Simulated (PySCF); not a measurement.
# What B97-D and PBE0 cost for C5H2O2

C5H2O2 (SMILES C#CC#CC(=O)O) has 9 atoms, and is taken here as neutral and with spin multiplicity 1. An NMR calculation at the PBE0/pcSseg-1 level (129 basis functions) needed 14 s in PySCF, on 1 thread of an Arm Neoverse N1.

Neighbour distances: C–O 1.20 to 1.34 Å, C–C 1.21 to 1.43 Å, O–H 0.97 Å, C–H 1.05 Å. NMR calculations, computed with PySCF 2.14.0 (with in-house routines). Settings: density fitting. Hardware for each run: 1 thread of an Arm Neoverse N1.
- B97-D (pcSseg-1, 129 functions; continuum solvent, water): 7.6 s; mean C shielding 95.0 ppm, mean H shielding 26.93 ppm, HOMO–LUMO gap 3.68 eV
- PW91 (pcSseg-0, 67 functions): 8.6 s; mean C shielding 95.8 ppm, mean H shielding 29.41 ppm, HOMO–LUMO gap 3.70 eV
- PBE0 (pcSseg-1, 129 functions; also field gradients): 14 s; mean C shielding 94.6 ppm, mean H shielding 27.59 ppm, HOMO–LUMO gap 5.69 eV

No ratio to B97-D/pcSseg-1 is drawn for PBE0/pcSseg-1, since the runs differ in settings.

Times are wall-clock times, each measured once on a host shared with other jobs, which makes it rough. The results hold for the settings shown, and need not be converged.
